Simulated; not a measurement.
# CH4BMgN at 2 levels of theory: results, times and hardware

CH4BMgN has 8 atoms, and is taken here as neutral and with spin multiplicity 1. A run at the r²SCAN-D4/def2-SVP level (80 basis functions) took 2.4 s, on 2 threads of an Intel Xeon at 2.5 GHz (Skylake/Cascade Lake). Every run below took under ten seconds.

Neighbour distances include: Mg–N 1.94 Å, Mg–B 2.21 Å, C–N 1.25 Å, B–N 1.77 Å. Single points, computed with an electronic-structure code. Each one ran with 2 threads of an Intel Xeon at 2.5 GHz (Skylake/Cascade Lake).
- r²SCAN-D4 (def2-SVP, 80 functions; no search from other starts): 2.4 s; energy −319.88190 hartree, HOMO–LUMO gap 4.26 eV
- HF (STO-3G, 28 functions): 0.33 s; energy −314.91936 hartree

No ratio is drawn from the two times, since the runs differ in settings.

The r²SCAN-D4/def2-SVP run was launched with `dft run input.yaml --threads 2 --pin off --max-ram 4350MiB --events-out events.jsonl --progress --plain --runs-dir runs`.

Each time is the wall time of a single run on a host shared with other jobs, which makes it rough. The program was a development build of December 2026, and later builds may differ in speed. Unless noted, its times include a search for a lower state from other starts. The results hold for the settings shown, and need not be converged.
